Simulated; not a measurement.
# C4CoFO4 at 3 levels of theory: results, times and hardware

C4CoFO4 has 10 atoms, and is taken here with a charge of +1 and with spin multiplicity 2. A run at the PBE0-D4/def2-TZVP level (324 basis functions) took 95 s, on 4 threads of an Arm Neoverse V2.

Neighbour distances: Co–F 1.86 Å, Co–C 1.76 to 1.82 Å, C–O 1.14 Å. Single points, computed with an electronic-structure code. Settings: def2-TZVP (324 functions); unrestricted; no search from other starts. Each one ran with 4 threads of an Arm Neoverse V2.
- PBE-D4 (started from an earlier run): 19 s; energy −1935.16057 hartree
- r²SCAN-D4 (started from an earlier run): 2.1 min; energy −1935.66403 hartree
- PBE0-D4: 95 s; energy −1935.07358 hartree

No ratio to PBE-D4 is drawn for r²SCAN-D4 or PBE0-D4, because of different settings or a start from an earlier run.

The PBE0-D4 run was launched with `dft run in.yaml --threads 4 --pin off --events-out ev --progress --plain --max-ram 4787MiB`.

Each time is the wall time of a single run on a host shared with other jobs, which makes it rough. The times of the program are those of a development build of December 2026. Results belong to these settings; their convergence is not shown here.
